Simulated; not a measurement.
# SiPSO at 2 levels of theory: results, times and hardware

SiPSO (SMILES [S-][Si]1=PO1) has 4 atoms, and is taken here with a charge of −1 and with spin multiplicity 1. A run at the r²SCAN-D4/def2-SVPD level (98 basis functions) took 13 s, on 1 thread of an Intel Xeon at 2.5 GHz (Skylake/Cascade Lake). Every run below took under a minute.

Neighbour distances: Si–S 2.02 Å, Si–P 2.11 Å, P–O 1.92 Å, Si–O 1.62 Å. Single points, run with an electronic-structure code. Hardware for each run: 1 thread of an Intel Xeon at 2.5 GHz (Skylake/Cascade Lake).

| Method | Basis | Energy (hartree) | Wall time | Notes |
| --- | --- | --- | --- | --- |
| r²SCAN-D4 | def2-SVPD (98 functions) | −1103.86960 | 13 s | no search from other starts |
| HF | STO-3G (32 functions) | −1089.28639 | 2.1 s |  |

No cost ratio is given, since the runs differ in settings. A busy host probably lengthened the runs of r²SCAN-D4/def2-SVPD and HF/STO-3G.

The r²SCAN-D4/def2-SVPD run was launched with `dft run input.yaml --threads 1 --pin off --max-ram 2610MiB --events-out events.jsonl --progress --plain --runs-dir runs`.

Times are wall-clock times, each measured once on a host shared with other jobs, which makes it rough. The times of the program are those of a development build of December 2026. Unless noted, its times include a search for a lower state from other starts. The results hold for the settings shown, and need not be converged.
